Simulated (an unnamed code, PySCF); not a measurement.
Timings for CH5BFN: PBE and MP2

CH5BFN (SMILES BNCF) has 9 atoms, and is taken here as neutral and with spin multiplicity 1. A run at the MP2/jun-cc-pV(D+d)Z level (97 basis functions) took 6.0 s in PySCF, on 1 thread of an Intel Xeon at 2.5 GHz (Skylake/Cascade Lake).

Neighbour distances at the start include: C–F 1.41 Å, C–N 1.46 Å, B–N 1.48 Å, N–H 1.07 Å. Geometry optimisation, run with the unnamed code. Settings: 6-31G* (70 functions), PBE-D4. Result: energy −220.31136 hartree, dipole 1.72 D.

Another geometry was used too. Neighbour distances include: C–F 1.37 Å, C–N 1.41 Å, B–N 1.39 Å, N–H 1.00 Å. Single point, run with PySCF 2.14.0. Settings: jun-cc-pV(D+d)Z (97 functions). MP2 (4 frozen orbitals) took 6.0 s on 1 thread of an Intel Xeon at 2.5 GHz (Skylake/Cascade Lake). Result: energy −219.98432 hartree, correlation energy −0.58540 hartree.

The MP2/jun-cc-pV(D+d)Z run was launched with:
    OMP_NUM_THREADS=1 python calc.py

Each time is the wall time of a single run on a shared host, where other jobs can slow it. The results hold for the settings shown, and need not be converged.
